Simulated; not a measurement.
How long does CCSD(T) take for AlGeH2Cl2?

AlGeH2Cl2 has 6 atoms, and is taken here as neutral and with spin multiplicity 2. A run at the CCSD(T)/def2-SVP level (96 basis functions) took 8.1 s, on 2 threads of an Intel Xeon Gold 6455B (Sapphire Rapids).

Neighbour distances include: Ge–Cl 2.52 Å, Al–Ge 2.98 Å, Al–Cl 2.12 to 2.26 Å, Ge–H 1.77 Å. Single points, computed with an electronic-structure code. Settings: unrestricted. Each run used 2 threads of an Intel Xeon Gold 6455B (Sapphire Rapids).

Method   Basis                       Energy (hartree)  Correlation energy (hartree)  Dipole (D)  Wall time  Notes
PBE0     def2-TZVPD (207 functions)  −3240.49359       –                             2.62        9.0 s      also forces
MP2      def2-TZVPP (202 functions)  −3238.27740       −0.67827                      –           4.8 s      24 frozen orbitals
CCSD(T)  def2-SVP (96 functions)     −3237.51931       −0.58379                      –           8.1 s      24 frozen orbitals

No ratio to PBE0/def2-TZVPD is drawn for MP2/def2-TZVPP or CCSD(T)/def2-SVP, since the runs differ in settings.

The CCSD(T)/def2-SVP run was launched with:
    dft run input.yaml --threads 2 --pin off --max-ram 4350MiB --events-out events.jsonl --progress --plain --runs-dir runs

Each time is the wall time of a single run on a host shared with other jobs, which makes it rough. The times of the program are those of a development build of December 2026. Unless noted, its times include a search for a lower state from other starts. The results hold for the settings shown, and need not be converged.
